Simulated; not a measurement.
# SnH5OF: results and run times by method

SnH5OF has 8 atoms, and is taken here as neutral and with spin multiplicity 1. A run at the CCSD(T)/def2-TZVPP level (182 basis functions) finished in 23 s, on 4 threads of an Intel Xeon. Every run below took under a minute.

Neighbour distances: Sn–F 2.27 Å, Sn–O 2.16 Å, Sn–H 1.69 to 1.73 Å, O–H 0.96 to 1.12 Å. The geometry comes from a search for a transition state. Single points, computed with an electronic-structure code. Settings: core potential. Each one ran with 4 threads of an Intel Xeon.

| Method | Basis | Energy (hartree) | Correlation energy (hartree) | HOMO–LUMO gap (eV) | Wall time | Notes |
| --- | --- | --- | --- | --- | --- | --- |
| BLYP-D4 | def2-TZVPP (182 functions) | −392.37091 | – | – | 1.5 s |  |
| PBE-D4 | def2-TZVPP (182 functions) | −392.26380 | – | – | 1.4 s |  |
| B97M-V | def2-TZVPP (182 functions) | −392.38833 | – | – | 3.7 s |  |
| r²SCAN-D4 | def2-TZVPP (182 functions) | −392.44770 | – | – | 2.2 s |  |
| B3LYP-D4 | def2-TZVPP (182 functions) | −392.53143 | – | – | 2.1 s |  |
| PBE0-D4 | def2-TZVPP (182 functions) | −392.27195 | – | 7.47 | 1.9 s |  |
| ωB97M-V | def2-TZVPP (182 functions) | −392.33122 | – | – | 4.3 s |  |
| PBE-QIDH | def2-TZVPP (182 functions) | −392.05246 | – | – | 3.6 s | 6 frozen orbitals |
| MP2 | def2-QZVPP (346 functions) | −391.75781 | −1.13094 | – | 11 s | 6 frozen orbitals |
| RPA@PBE | def2-TZVPP (182 functions) | −391.88031 | −1.32086 | – | 3.2 s | 6 frozen orbitals |
| CCSD(T) | def2-TZVPP (182 functions) | −391.52386 | −0.90829 | – | 23 s | 6 frozen orbitals |

On like hardware and at like settings, PBE-QIDH/def2-TZVPP took about 2.7 times as long as PBE-D4/def2-TZVPP, RPA@PBE/def2-TZVPP about 2.4 times and CCSD(T)/def2-TZVPP about 17 times. No ratio to PBE-D4/def2-TZVPP is drawn for MP2/def2-QZVPP, since the runs differ in settings.

The CCSD(T)/def2-TZVPP run was launched with `dft run in.yaml --threads 4 --pin off --events-out ev --progress --plain --max-ram 9574MiB`.

Times are wall-clock times, each measured once on a shared host, where other jobs can slow it. The times of the program are those of a development build of December 2026. Unless noted, its times include a search for a lower state from other starts. Results belong to these settings; their convergence is not shown here.
